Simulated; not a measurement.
# The cost of calculations on GaSi2H4O

GaSi2H4O (SMILES [SiH3][SiH][O][Ga]) has 8 atoms, and is taken here as neutral and with spin multiplicity 2. A run at the CCSD(T)/def2-SVP level (102 basis functions) needed 19 s, on 2 threads of an Arm Neoverse V2. Every run below took under a minute.

Neighbour distances: Ga–O 1.84 Å, Si–Si 2.34 Å, Si–O 1.65 Å, Si–H 1.49 to 1.50 Å. Single points, computed with an electronic-structure code. Settings: unrestricted. Hardware for each run: 2 threads of an Arm Neoverse V2.
- PBE0 (def2-TZVPD, 216 functions; also forces): 13 s; energy −2580.97064 hartree, dipole 2.14 D
- MP2 (def2-TZVPP, 219 functions; 20 frozen orbitals): 9.0 s; energy −2579.06945 hartree, correlation energy −0.66006 hartree
- CCSD(T) (def2-SVP, 102 functions; 20 frozen orbitals): 19 s; energy −2578.46232 hartree, correlation energy −0.60761 hartree

No ratio to PBE0/def2-TZVPD is drawn for MP2/def2-TZVPP or CCSD(T)/def2-SVP, since the runs differ in settings.

Another geometry was used too. Neighbour distances: Ga–O 1.79 Å, Si–Si 2.28 Å, Si–O 1.64 Å, Si–H 1.47 to 1.48 Å. Single point, computed with an electronic-structure code. Settings: def2-SVP (102 functions); unrestricted; no search from other starts. r²SCAN-D4 took 3.6 s on 2 threads of an Arm Neoverse V2. Result: energy −2580.90332 hartree.

The CCSD(T)/def2-SVP run was launched with `dft run input.yaml --threads 2 --pin off --max-ram 4350MiB --events-out events.jsonl --progress --plain --runs-dir runs`.

Times are wall-clock times, each measured once on a host shared with other jobs, which makes it rough. The program was a development build of December 2026, and later builds may differ in speed. Unless noted, its times include a search for a lower state from other starts. The results hold for the settings shown, and need not be converged.
